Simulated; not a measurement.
# Timings for AlGeH5O2: HF and r²SCAN

AlGeH5O2 has 9 atoms, and is taken here as neutral and with spin multiplicity 1. A run at the r²SCAN-D4/def2-SVP level (103 basis functions) needed 1.5 s, on 2 threads of an Intel Xeon at 2.7 GHz. Every run below took under ten seconds.

Neighbour distances include: Al–Ge 2.88 Å, Ge–O 1.78 to 1.91 Å, Al–O 1.84 Å, Al–H 1.56 to 1.61 Å. Single points, run with an electronic-structure code. Each run used 2 threads of an Intel Xeon at 2.7 GHz.
- r²SCAN-D4 (def2-SVP, 103 functions; no search from other starts): 1.5 s; energy −2472.35954 hartree
- HF (STO-3G, 42 functions): 0.24 s; energy −2441.35098 hartree

No ratio is drawn from the two times, since the runs differ in settings.

The r²SCAN-D4/def2-SVP run was launched with `dft run input.yaml --threads 2 --pin off --max-ram 4350MiB --events-out events.jsonl --progress --plain --runs-dir runs`.

Times are wall-clock times, each measured once on a host shared with other jobs, which makes it rough. The times of the program are those of a development build of December 2026. Unless noted, its times include a search for a lower state from other starts. Results belong to these settings; their convergence is not shown here.
